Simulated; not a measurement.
Timings for C3H8BZn: HF and r²SCAN

C3H8BZn has 13 atoms, and is taken here with a charge of +1 and with spin multiplicity 1. A run at the r²SCAN-D4/def2-SVP level (127 basis functions) took 3.3 s, on 2 threads of an Arm Neoverse V1. Every run below took under ten seconds.

Neighbour distances include: Zn–C 2.16 Å, C–C 1.49 Å, B–C 1.57 Å, C–H 1.09 to 1.10 Å. Single points, run with an electronic-structure code. Hardware for each run: 2 threads of an Arm Neoverse V1.

Method     Basis                     Energy (hartree)  Wall time  Notes
r²SCAN-D4  def2-SVP (127 functions)  −1922.58668       3.3 s      no search from other starts
HF         STO-3G (46 functions)     −1898.33997       0.97 s

No cost ratio is given, since the runs differ in settings.

The r²SCAN-D4/def2-SVP run was launched with:
    dft run input.yaml --threads 2 --pin off --max-ram 4350MiB --events-out events.jsonl --progress --plain --runs-dir runs

Times are wall-clock times, each measured once on a shared host, where other jobs can slow it. The times of the program are those of a development build of December 2026. Unless noted, its times include a search for a lower state from other starts. The results hold for the settings shown, and need not be converged.
